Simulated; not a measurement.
# Ag4O3 at 7 levels of theory: results, times and hardware

Ag4O3 has 7 atoms, and is taken here with a charge of −1 and with spin multiplicity 2. A run at the RPA@PBE/def2-TZVPD level (280 basis functions) finished in 37 s, on 4 threads of an Arm Neoverse V1, building on an earlier run. Every run below took under five minutes.

Neighbour distances: Ag–Ag 2.94 to 3.36 Å, Ag–O 1.98 to 2.02 Å. Single points, run with an electronic-structure code. Settings: unrestricted; no search from other starts. Hardware for each run: 4 threads of an Arm Neoverse V1.

| Method | Basis | Energy (hartree) | Correlation energy (hartree) | Wall time | Notes |
| --- | --- | --- | --- | --- | --- |
| PBE-D4 | def2-TZVPD (280 functions) | −813.59888 | – | 11 s | core potential; started from an earlier run; also forces |
| r²SCAN-D4 | def2-TZVPD (280 functions) | −813.84147 | – | 27 s | core potential; started from an earlier run |
| HF | STO-3G (123 functions) | −20807.83852 | – | 49 s |  |
| B3LYP-D4 | def2-TZVPD (280 functions) | −813.94679 | – | 91 s | core potential; started from an earlier run |
| PBE0-D4 | def2-TZVPD (280 functions) | −813.44558 | – | 1.8 min | core potential; started from an earlier run |
| MP2 | def2-TZVPD (280 functions) | −811.61433 | −2.55729 | 97 s | 3 frozen orbitals; core potential; started from an earlier run |
| RPA@PBE | def2-TZVPD (280 functions) | −812.56739 | −3.81721 | 37 s | 3 frozen orbitals; core potential; started from an earlier run |

No ratio to PBE-D4/def2-TZVPD is drawn for the higher levels, since the runs differ in settings. The highest filled level lies above zero in at least one run, where the extra charge is then held only by the finite basis. ⟨S²⟩ of the unrestricted determinant reaches 3.46, against 0.75 for a pure spin state.

The RPA@PBE/def2-TZVPD run was launched with `dft run in.yaml --threads 4 --pin off --events-out ev --progress --plain --max-ram 4787MiB`.

Each time is the wall time of a single run on a shared host, where other jobs can slow it. The program was a development build of December 2026, and later builds may differ in speed. Results belong to these settings; their convergence is not shown here.
